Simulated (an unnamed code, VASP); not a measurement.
# Timings for Co2Sb2S2: PBE and r²SCAN

The system is a slab of composition Co2Sb2S2. A run at the r²SCAN level (6 atoms, 5×3×1 k mesh) took 16 min in VASP, with 1 MPI rank on an Intel Xeon.

Starting cell: 6 atoms, edges of 4.716, 5.814 and 18.015 Å, angles of 90°, 90° and 90.5°. Relaxation of the atoms, run with the unnamed code. Further output: DOS, populations and fields on a grid. Settings: plane waves to 420 eV with PAW; a 4×3×1 shifted k mesh; spin-polarised; started from an earlier run; PBE. Result: gap 0.41 eV.

Another structure of this composition: 6 atoms, edges of 3.721, 5.682 and 16.324 Å, angles of 90°, 90° and 85.5°. Single point with forces and stress, run with VASP 6.6.1. Settings: plane waves to 580 eV with PAW (Co, S, Sb); a 5×3×1 k mesh; no spin polarisation. r²SCAN took 16 min with 1 MPI rank on an Intel Xeon. Result: no gap, largest force 11.292 eV/Å.

The forces show that the atoms are well away from equilibrium. The time of r²SCAN includes a first step with PBE, which took 6.1 min.

Each step of the r²SCAN run was launched with `mpirun -np 1 vasp_std > vasp.out`.

Times are wall-clock times, each measured once on a host shared with other jobs, which makes it rough. The unnamed code was a development build of December 2026. Gaps lie between the cell's highest filled and lowest empty level on the k mesh. Some runs may not have reached the lowest state. Results belong to these settings; their convergence is not shown here.
